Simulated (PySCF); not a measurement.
The cost of calculations on C6H13OP

C6H13OP (SMILES CCP1(=O)CCCC1) has 21 atoms, and is taken here as neutral and with spin multiplicity 1. An NMR calculation at the PBE0/pcSseg-1 level (208 basis functions) took 37 s in PySCF, on 1 thread of an Arm Neoverse V1. Every run below took under a minute.

Neighbour distances: P–O 1.50 Å, C–P 1.83 to 1.85 Å, C–C 1.52 to 1.53 Å, C–H 1.10 Å. NMR calculations, computed with PySCF 2.14.0 (with in-house routines). Settings: pcSseg-1 (208 functions); density fitting. Each run used 1 thread of an Arm Neoverse V1.

Method  Mean C shielding (ppm)  Mean H shielding (ppm)  HOMO–LUMO gap (eV)  Wall time  Notes
PBE0    159.6                   29.75                   8.79                37 s       continuum solvent, dimethylsulfoxide
WP04    145.7                   30.20                   7.64                38 s

No ratio is drawn from the two times, since the runs differ in settings.

Times are wall-clock times, each measured once on a host shared with other jobs, which makes it rough. The results hold for the settings shown, and need not be converged.
